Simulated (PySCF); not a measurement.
# What PBE and B3LYP cost for C11H15NO5

C11H15NO5 (SMILES O=C(NCCC(O)OO)OCc1ccccc1) has 32 atoms, and is taken here as neutral and with spin multiplicity 1. An NMR calculation at the B3LYP/pcSseg-1 level (364 basis functions) needed 5.0 min in PySCF, on 1 thread of an AMD EPYC 9R14 (Zen 4).

Neighbour distances include: O–O 1.41 Å, C–O 1.21 to 1.43 Å, C–N 1.35 to 1.45 Å, C–C 1.38 to 1.53 Å. NMR calculations, computed with PySCF 2.14.0 (with in-house routines). Settings: pcSseg-1 (364 functions); density fitting. Hardware for each run: 1 thread of an AMD EPYC 9R14 (Zen 4).
- PBE: 9.8 min; mean C shielding 70.4 ppm, mean H shielding 26.28 ppm, HOMO–LUMO gap 4.41 eV
- B3LYP: 5.0 min; mean C shielding 68.0 ppm, mean H shielding 26.49 ppm, HOMO–LUMO gap 6.50 eV
- PBE0: 7.8 min; mean C shielding 74.1 ppm, mean H shielding 26.33 ppm, HOMO–LUMO gap 6.91 eV

No ratio to PBE is drawn for B3LYP or PBE0, because of possibly different loads on the hosts. A busy host probably lengthened the runs of PBE, B3LYP and PBE0.

Each time is the wall time of a single run on a shared host, where other jobs can slow it. The results hold for the settings shown, and need not be converged.
